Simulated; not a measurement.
# AlSnSiH3F2: results and run times by method

AlSnSiH3F2 has 8 atoms, and is taken here as neutral and with spin multiplicity 1. A run at the r²SCAN-D4/def2-SVP level (105 basis functions) finished in 1.5 s, on 2 threads of an Intel Xeon 6975P-C (Granite Rapids). Every run below took under ten seconds.

Neighbour distances include: Sn–Si 2.52 Å, Al–Sn 2.67 Å, Al–Si 2.78 Å, Si–F 1.63 Å. Single points, run with an electronic-structure code. Each one ran with 2 threads of an Intel Xeon 6975P-C (Granite Rapids).
- r²SCAN-D4 (def2-SVP, 105 functions; no search from other starts; core potential): 1.5 s; energy −947.41209 hartree, HOMO–LUMO gap 2.36 eV
- HF (STO-3G, 58 functions): 0.46 s; energy −6685.70350 hartree

No cost ratio is given, since the runs differ in settings.

The r²SCAN-D4/def2-SVP run was launched with `dft run input.yaml --threads 2 --pin off --max-ram 4350MiB --events-out events.jsonl --progress --plain --runs-dir runs`.

Each time is the wall time of a single run on a host shared with other jobs, which makes it rough. The times of the program are those of a development build of December 2026. Unless noted, its times include a search for a lower state from other starts. Results belong to these settings; their convergence is not shown here.
